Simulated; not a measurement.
# Timings for AlBNH3Cl: r²SCAN, CCSD(T) and more

AlBNH3Cl (SMILES B[NH][Al][Cl]) has 7 atoms, and is taken here as neutral and with spin multiplicity 2. A run at the CCSD(T)/def2-SVP level (79 basis functions) needed 11 s, on 1 thread of an Arm Neoverse V1. Every run below took under a minute.

Neighbour distances include: Al–Cl 2.13 Å, Al–N 1.82 Å, B–N 1.41 Å, N–H 1.02 Å. Single points, run with an electronic-structure code. Settings: unrestricted. Each run used 1 thread of an Arm Neoverse V1.

| Method | Basis | Energy (hartree) | Correlation energy (hartree) | Dipole (D) | Wall time | Notes |
| --- | --- | --- | --- | --- | --- | --- |
| PBE0 | def2-TZVPD (190 functions) | −783.81387 | – | 0.29 | 17 s | also forces |
| MP2 | def2-TZVPP (188 functions) | −783.01751 | −0.55062 | – | 7.5 s | 12 frozen orbitals |
| CCSD(T) | def2-SVP (79 functions) | −782.60529 | −0.47494 | – | 11 s | 12 frozen orbitals |

No ratio to PBE0/def2-TZVPD is drawn for MP2/def2-TZVPP or CCSD(T)/def2-SVP, since the runs differ in settings.

Another geometry was used too. Neighbour distances include: Al–Cl 2.05 Å, Al–N 1.83 Å, B–N 1.41 Å, N–H 1.02 Å. Single point, computed with an electronic-structure code. Settings: def2-SVP (79 functions); unrestricted; no search from other starts. r²SCAN-D4 took 4.2 s on 1 thread of an Arm Neoverse V1. Result: energy −783.73650 hartree.

The CCSD(T)/def2-SVP run was launched with `dft run input.yaml --threads 1 --pin off --max-ram 2610MiB --events-out events.jsonl --progress --plain --runs-dir runs`.

Each time is the wall time of a single run on a shared host, where other jobs can slow it. The times of the program are those of a development build of December 2026. Unless noted, its times include a search for a lower state from other starts. Results belong to these settings; their convergence is not shown here.
